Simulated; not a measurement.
# The cost of calculations on La3Ga4Cl

The system is a crystal of composition La3Ga4Cl. A relaxation of cell and atoms at the r²SCAN level (16 atoms, 5×5×5 k mesh) took 2.2 min, on 6 threads of an Intel Xeon Platinum 8488C (Sapphire Rapids).

Starting cell: 16 atoms, space group I4/mcm, edges of 8.116 Å, angles of 119.3°, 119.3° and 91.1°, 23.85 Å³ per atom. Relaxation of cell and atoms, run with an electronic-structure code. Settings: plane waves to 500 eV with PAW (an earlier set); a 5×5×5 k mesh; no spin polarisation. r²SCAN took 2.2 min on 6 threads of an Intel Xeon Platinum 8488C (Sapphire Rapids). Result: relaxed volume 23.99 Å³/atom, no gap.

Starting cell: 16 atoms, space group I4/mcm, edges of 8.130 Å, angles of 119.5°, 119.5° and 90.9°, 23.93 Å³ per atom. Relaxation of cell and atoms, run with an electronic-structure code. Settings: plane waves to 420 eV with PAW; a 6×6×6 k mesh; no spin polarisation. PBE took 5.8 min on 4 threads of an AMD EPYC (Zen 3). Result: relaxed volume 24.18 Å³/atom, no gap.

The r²SCAN run was launched with `dft run input.yaml --threads 6 --pin off --max-ram 14336MiB --backend cpu --events-out ev --progress --plain --runs-dir out`.

Each time is the wall time of a single run on a shared host, where other jobs can slow it. The program was a development build of December 2026, and later builds may differ in speed. The results hold for the settings shown, and need not be converged.
